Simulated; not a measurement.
# How long does r²SCAN take for GaSiNHO?

GaSiNHO (SMILES O=[SiH][N][Ga]) has 5 atoms, and is taken here as neutral and with spin multiplicity 2. A run at the r²SCAN-D4/def2-SVP level (83 basis functions) needed 2.5 s, on 1 thread of an Intel Xeon 6975P-C (Granite Rapids). Every run below took under ten seconds.

Neighbour distances: Ga–N 1.85 Å, Si–O 1.51 Å, Si–N 1.69 Å, Si–H 1.46 Å. Single points, run with an electronic-structure code. Settings: unrestricted. Each one ran with 1 thread of an Intel Xeon 6975P-C (Granite Rapids).

| Method | Basis | Energy (hartree) | Wall time | Notes |
| --- | --- | --- | --- | --- |
| r²SCAN-D4 | def2-SVP (83 functions) | −2344.35869 | 2.5 s | no search from other starts |
| HF | STO-3G (38 functions) | −2314.71929 | 6.3 s |  |

No cost ratio is given, since the runs differ in settings. ⟨S²⟩ of the unrestricted determinant reaches 2.31, against 0.75 for a pure spin state.

The r²SCAN-D4/def2-SVP run was launched with `dft run input.yaml --threads 1 --pin off --max-ram 2610MiB --events-out events.jsonl --progress --plain --runs-dir runs`.

Each time is the wall time of a single run on a shared host, where other jobs can slow it. The times of the program are those of a development build of December 2026. Unless noted, its times include a search for a lower state from other starts. Results belong to these settings; their convergence is not shown here.
